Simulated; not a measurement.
# Timings for NiSi3: PBE, RPA@PBE and more

NiSi3 has 4 atoms, and is taken here as neutral and with spin multiplicity 5, which need not be its ground state. A run at the RPA@PBE/def2-TZVP level (156 basis functions) took 3.1 s, on 4 threads of an Intel Xeon Platinum 8488C (Sapphire Rapids), building on an earlier run.

Neighbour distances: Ni–Si 2.17 to 2.22 Å, Si–Si 2.38 Å. Single points, computed with an electronic-structure code. Settings: unrestricted; no search from other starts. Hardware for each run: 4 threads of an Intel Xeon Platinum 8488C (Sapphire Rapids).

| Method | Basis | Energy (hartree) | Correlation energy (hartree) | Wall time | Notes |
| --- | --- | --- | --- | --- | --- |
| BLYP-D4 | def2-TZVP (156 functions) | −2376.87790 | – | 2.0 s | started from an earlier run |
| PBE-D4 | def2-TZVP (156 functions) | −2376.11476 | – | 1.8 s | started from an earlier run |
| B97M-V | def2-TZVP (156 functions) | −2376.20001 | – | 6.0 s | started from an earlier run |
| r²SCAN-D4 | def2-TZVP (156 functions) | −2376.66597 | – | 4.6 s | started from an earlier run |
| HF | 6-31G (66 functions) | −2373.05734 | – | 1.3 s |  |
| B3LYP-D4 | 6-31G (66 functions) | −2376.41113 | – | 2.0 s |  |
| PBE0-D4 | def2-TZVP (156 functions) | −2376.13200 | – | 5.5 s | started from an earlier run |
| ωB97M-V | def2-TZVP (156 functions) | −2376.57279 | – | 25 s | started from an earlier run |
| PBE-QIDH | def2-TZVP (156 functions) | −2375.65697 | – | 8.0 s | 20 frozen orbitals; started from an earlier run |
| RPA@PBE | def2-TZVP (156 functions) | −2374.77155 | −1.49498 | 3.1 s | 20 frozen orbitals; started from an earlier run |

At the same numerical settings on the same kind of machine, B3LYP-D4/6-31G took about 1.5 times as long as HF/6-31G. No ratio to HF/6-31G is drawn for the other higher levels, since the runs differ in settings. ⟨S²⟩ of the unrestricted determinant reaches 6.38, against 6.00 for a pure spin state.

The RPA@PBE/def2-TZVP run was launched with `dft run in.yaml --threads 4 --pin off --events-out ev --progress --plain --max-ram 3916MiB`.

Each time is the wall time of a single run on a host shared with other jobs, which makes it rough. The program was a development build of December 2026, and later builds may differ in speed. Results belong to these settings; their convergence is not shown here.
